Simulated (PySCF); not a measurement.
# How long does PBE0 take for C2HBrF2?

C2HBrF2 (SMILES FC(F)=CBr) has 6 atoms, and is taken here as neutral and with spin multiplicity 1. An NMR calculation at the PBE0/pcSseg-2 level (221 basis functions) finished in 38 s in PySCF, on 1 thread of an Arm Neoverse N1. Every run below took under a minute.

Neighbour distances: C–Br 1.86 Å, C–F 1.31 Å, C–C 1.32 Å, C–H 1.08 Å. NMR calculations, computed with PySCF 2.14.0 (with in-house routines). Settings: pcSseg-2 (221 functions); density fitting. Each run used 1 thread of an Arm Neoverse N1.

| Method | Mean C shielding (ppm) | Mean H shielding (ppm) | HOMO–LUMO gap (eV) | Wall time | Notes |
| --- | --- | --- | --- | --- | --- |
| KT3 | 64.3 | 26.74 | 4.88 | 39 s |  |
| B97-2 | 60.1 | 26.59 | 6.88 | 31 s |  |
| PBE0 | 58.9 | 26.45 | 7.20 | 38 s | also field gradients |
| ωB97X-D | 58.4 | 26.62 | 10.89 | 43 s |  |

On like hardware and at like settings, ωB97X-D took about 1.1 times as long as KT3. No ratio to KT3 is drawn for PBE0, since the runs differ in settings.

Times are wall-clock times, each measured once on a shared host, where other jobs can slow it. The results hold for the settings shown, and need not be converged.
